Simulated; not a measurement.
# Timings for CH2BS: PBE, CCSD(T) and more

CH2BS has 5 atoms, and is taken here with a charge of +1 and with spin multiplicity 1. A run at the CCSD(T)/def2-TZVPP level (132 basis functions) finished in 9.0 s, on 2 threads of an Arm Neoverse V1. Every run below took under a minute.

Neighbour distances: B–S 1.78 Å, B–C 1.48 Å, S–H 1.36 Å. Single points, run with an electronic-structure code. Settings: def2-TZVPP (132 functions). Each one ran with 2 threads of an Arm Neoverse V1.

| Method | Energy (hartree) | Correlation energy (hartree) | HOMO–LUMO gap (eV) | Wall time | Notes |
| --- | --- | --- | --- | --- | --- |
| PBE-D4 | −461.54946 | – | – | 1.8 s |  |
| r²SCAN-D4 | −461.73709 | – | – | 3.3 s |  |
| B3LYP-D4 | −461.84110 | – | – | 1.6 s |  |
| PBE0-D4 | −461.58420 | – | 2.20 | 1.7 s |  |
| ωB97M-V | −461.76358 | – | – | 11 s |  |
| CCSD(T) | −461.19040 | −0.43945 | – | 9.0 s | 7 frozen orbitals |

At the same numerical settings on the same kind of machine, r²SCAN-D4 took about 1.9 times as long as PBE-D4, ωB97M-V about 6.3 times and CCSD(T) about 5.1 times.

The CCSD(T) run was launched with `dft run in.yaml --threads 2 --pin off --events-out ev --progress --plain --max-ram 4352MiB`.

Times are wall-clock times, each measured once on a host shared with other jobs, which makes it rough. The times of the program are those of a development build of December 2026. Unless noted, its times include a search for a lower state from other starts. The results hold for the settings shown, and need not be converged.
